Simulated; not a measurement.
# The cost of calculations on CFSSi

CFSSi (SMILES F[Si]#C[S-]) has 4 atoms, and is taken here with a charge of −1 and with spin multiplicity 1. A run at the CCSD(T)/def2-SVPD level (94 basis functions) needed 13 s, on 1 thread of an Arm Neoverse V1. Every run below took under a minute.

Neighbour distances: Si–F 1.73 Å, C–S 1.61 Å, Si–C 1.77 Å. Single points, run with an electronic-structure code. Each run used 1 thread of an Arm Neoverse V1.
- PBE0 (def2-TZVPD, 166 functions; also forces): 6.6 s; energy −825.33982 hartree, HOMO–LUMO gap 2.23 eV
- MP2 (def2-TZVPPD, 176 functions; 12 frozen orbitals): 7.8 s; energy −824.53646 hartree, correlation energy −0.68926 hartree
- CCSD(T) (def2-SVPD, 94 functions; 12 frozen orbitals): 13 s; energy −824.06091 hartree, correlation energy −0.61234 hartree

No ratio to PBE0/def2-TZVPD is drawn for MP2/def2-TZVPPD or CCSD(T)/def2-SVPD, since the runs differ in settings.

Another geometry was used too. Neighbour distances: Si–F 1.71 Å, C–S 1.65 Å, Si–C 1.73 Å. Single point, run with an electronic-structure code. Settings: def2-SVPD (94 functions); no search from other starts. r²SCAN-D4 took 2.2 s on 1 thread of an Arm Neoverse V1. Result: energy −825.22673 hartree.

The CCSD(T)/def2-SVPD run was launched with `dft run input.yaml --threads 1 --pin off --max-ram 2610MiB --events-out events.jsonl --progress --plain --runs-dir runs`.

Times are wall-clock times, each measured once on a host shared with other jobs, which makes it rough. The program was a development build of December 2026, and later builds may differ in speed. Unless noted, its times include a search for a lower state from other starts. Results belong to these settings; their convergence is not shown here.
